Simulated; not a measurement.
# What PBE and r²SCAN cost for HfSnO4

The system is a periodic cell of composition HfSnO4. A run at the r²SCAN level (6 atoms, 8×8×6 k mesh) needed 17 s, on 4 threads of an AMD EPYC 9R45 (Zen 5), building on an earlier run.

Cell: 6 atoms, space group P1, edges of 3.556, 3.746 and 5.567 Å, angles of 79.6°, 87.2° and 89.7°, 12.14 Å³ per atom. Single points, run with an electronic-structure code. Settings: no spin polarisation. Each run used 4 threads of an AMD EPYC 9R45 (Zen 5).
- PBE (plane waves to 420 eV with PAW; 6×6×4 mesh; also forces and stress): 2.4 s; gap 2.02 eV, pressure 0.0 GPa, largest force 0.007 eV/Å
- r²SCAN (plane waves to 500 eV with PAW; 8×8×6 mesh; started from an earlier run; also bands on a path): 17 s; gap 2.54 eV

No cost ratio is given, since the runs differ in settings.

The r²SCAN run was launched with `dft run input.yaml --threads 4 --pin off --max-ram 8192MiB --backend cpu --events-out ev --progress --plain --runs-dir out`.

Each time is the wall time of a single run on a host shared with other jobs, which makes it rough. The times of the program are those of a development build of December 2026. Gaps are read on the k mesh, which can miss the band edges. The results hold for the settings shown, and need not be converged.
